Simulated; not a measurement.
# C2H6S2Si: results and run times by method

C2H6S2Si (SMILES [SiH3]SCC=S) has 11 atoms, and is taken here as neutral and with spin multiplicity 1. A run at the CCSD(T)/def2-TZVPP level (272 basis functions) took 2.9 min, on 4 threads of an Arm Neoverse V1. Every run below took under five minutes.

Neighbour distances include: Si–S 2.14 Å, C–S 1.61 to 1.83 Å, C–C 1.48 Å, Si–H 1.48 Å. Single points, run with an electronic-structure code. Each run used 4 threads of an Arm Neoverse V1.

| Method | Basis | Energy (hartree) | Correlation energy (hartree) | HOMO–LUMO gap (eV) | Dipole (D) | Wall time | Notes |
| --- | --- | --- | --- | --- | --- | --- | --- |
| PBE-D4 | def2-TZVPP (272 functions) | −1165.16267 | – | 2.12 | 1.33 | 3.2 s | also forces |
| r²SCAN-D4 | def2-TZVPP (272 functions) | −1165.62550 | – | 2.44 | 1.38 | 6.0 s | also forces |
| B3LYP-D4 | def2-TZVPP (272 functions) | −1165.83150 | – | 3.83 | 1.28 | 6.5 s | also forces |
| PBE0-D4 | def2-TZVPP (272 functions) | −1165.26357 | – | 4.25 | – | 4.2 s |  |
| ωB97X-V | def2-TZVPP (272 functions) | −1165.56209 | – | 8.80 | – | 10 s |  |
| B2PLYP | def2-TZVPP (272 functions) | −1165.30307 | – | – | – | 7.5 s | 17 frozen orbitals |
| MP2 | def2-QZVPP (504 functions) | −1164.17882 | −0.86740 | – | – | 31 s | 17 frozen orbitals |
| CCSD(T) | def2-TZVPP (272 functions) | −1164.18573 | −0.90924 | – | – | 2.9 min | 17 frozen orbitals |

On like hardware and at like settings, r²SCAN-D4/def2-TZVPP took about 1.9 times as long as PBE-D4/def2-TZVPP, and B3LYP-D4/def2-TZVPP about 2.0 times. No ratio to PBE-D4/def2-TZVPP is drawn for the other higher levels, since the runs differ in settings.

The CCSD(T)/def2-TZVPP run was launched with `dft run in.yaml --threads 4 --pin off --events-out ev --progress --plain --max-ram 10444MiB`.

Times are wall-clock times, each measured once on a shared host, where other jobs can slow it. The times of the program are those of a development build of December 2026. Unless noted, its times include a search for a lower state from other starts. Results belong to these settings; their convergence is not shown here.
